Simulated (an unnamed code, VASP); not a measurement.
How long does PBE0 take for MoSe?

The system is a crystal of composition MoSe. A run at the PBE0 level (2 atoms, 4×4×4 k mesh) took 4.2 min in VASP, with 1 MPI rank on an AMD EPYC (Zen 5).

Cell: 2 atoms, space group Pm-3m, edges of 3.500 Å, angles of 90°, 21.44 Å³ per atom. Single points, computed with VASP 6.6.1. Settings: no spin polarisation.

Method    Basis                    k mesh  Gap (eV)  Pressure (GPa)  Wall time  Hardware                                                 Notes
PBE       PAW (Mo_sv, Se), 520 eV  8×8×8   none      −26.0           13 s       1 MPI rank, Intel Xeon Platinum 8488C (Sapphire Rapids)
r²SCAN    PAW (Mo_sv, Se), 520 eV  7×7×7   none      −28.1           66 s       1 MPI rank, Intel Xeon Platinum 8259CL (Cascade Lake)
HF        PAW (Mo_sv, Se), 520 eV  4×4×4   7.85      −2.7            15 min     1 MPI rank, Intel Xeon Platinum 8488C (Sapphire Rapids)
PBE0      PAW (Mo_sv, Se), 400 eV  4×4×4   none      −32.8           4.2 min    1 MPI rank, AMD EPYC (Zen 5)                             also fields on a grid
r²SCAN50  PAW (Mo_sv, Se), 520 eV  4×4×4   3.22      −17.0           32 min     1 MPI rank, Intel Xeon Platinum 8488C (Sapphire Rapids)  also fields on a grid
r²SCANh   PAW (Mo_sv, Se), 520 eV  4×4×4   none      −30.3           8.5 min    1 MPI rank, Intel Xeon Platinum 8488C (Sapphire Rapids)  also fields on a grid

No ratio to PBE is drawn for the higher levels, since the runs differ in hardware or settings. The times of r²SCAN, HF, PBE0, r²SCAN50 and r²SCANh include a first step with PBE, which took 16 s, 5.0 s, 4.0 s, 9.2 s and 9.7 s. A busy host probably lengthened the runs of HF and r²SCANh.

The starting cell is the same as above. Relaxations of cell and atoms, computed with the unnamed code. Settings: plane waves to 420 eV with PAW; a 4×4×4 k mesh; no spin polarisation. Each one ran with one NVIDIA H100 GPU and 2 threads of an AMD EPYC 7R13 (Zen 3).

Method  Relaxed volume (Å³/atom)  Gap (eV)
HF      21.00                     7.58
PBE0    14.87                     none

Starting cell: 2 atoms, space group Pm-3m, edges of 3.135 Å, angles of 90°, 15.40 Å³ per atom. Relaxations of cell and atoms, computed with VASP 6.6.1.

Method    Basis                    k mesh    Relaxed volume (Å³/atom)  Gap (eV)  Net moment (μB)  Wall time  Hardware                                         Notes
PBE       PAW (Mo_sv, Se), 600 eV  14×14×14  15.60                     none      –                52 s       1 MPI rank, Intel Xeon 6975P-C (Granite Rapids)  no spin polarisation
r²SCAN+U  PAW (Mo_sv, Se), 550 eV  6×6×6     17.54                     none      2.09             22 min     1 MPI rank, virtual AMD Turin                    U = 4.38 eV on Mo; spin-polarised; also populations

No cost ratio is given, since the runs differ in hardware and settings. The time of r²SCAN+U includes a first relaxation with PBE, which took 84 s. A busy host probably lengthened the run of r²SCAN+U.

Each step of the PBE0 (VASP) run was launched with:
    mpirun -np 1 vasp_std > vasp.out

Each time is the wall time of a single run on a shared host, where other jobs can slow it. Gaps are read on the k mesh, which can miss the band edges. The results hold for the settings shown, and need not be converged.
